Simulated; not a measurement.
The cost of calculations on TiNb2Te4

The system is a crystal of composition TiNb2Te4. A run at the r²SCAN level (7 atoms, 12×12×2 k mesh) finished in 98 s, on 1 thread of an Intel Xeon at 2.5 GHz (Skylake/Cascade Lake).

Cell: 7 atoms, space group P-3m1, edges of 3.657, 3.657 and 15.534 Å, angles of 90°, 90° and 120°, 25.69 Å³ per atom. Single points with forces and stress, run with an electronic-structure code. Settings: no spin polarisation. Each run used 1 thread of an Intel Xeon at 2.5 GHz (Skylake/Cascade Lake).

Method  Basis        k mesh   Gap (eV)  Pressure (GPa)  Largest force (eV/Å)  Wall time
PBE     PAW, 420 eV  6×6×2    none      0.1             0.040                 20 s
r²SCAN  PAW, 500 eV  12×12×2  none      −0.5            0.153                 98 s

No cost ratio is given, since the runs differ in settings.

The r²SCAN run was launched with:
    dft run input.yaml --threads 1 --pin off --max-ram 2560MiB --backend cpu --events-out ev --progress --plain --runs-dir out

Times are wall-clock times, each measured once on a shared host, where other jobs can slow it. The times of the program are those of a development build of December 2026. The results hold for the settings shown, and need not be converged.
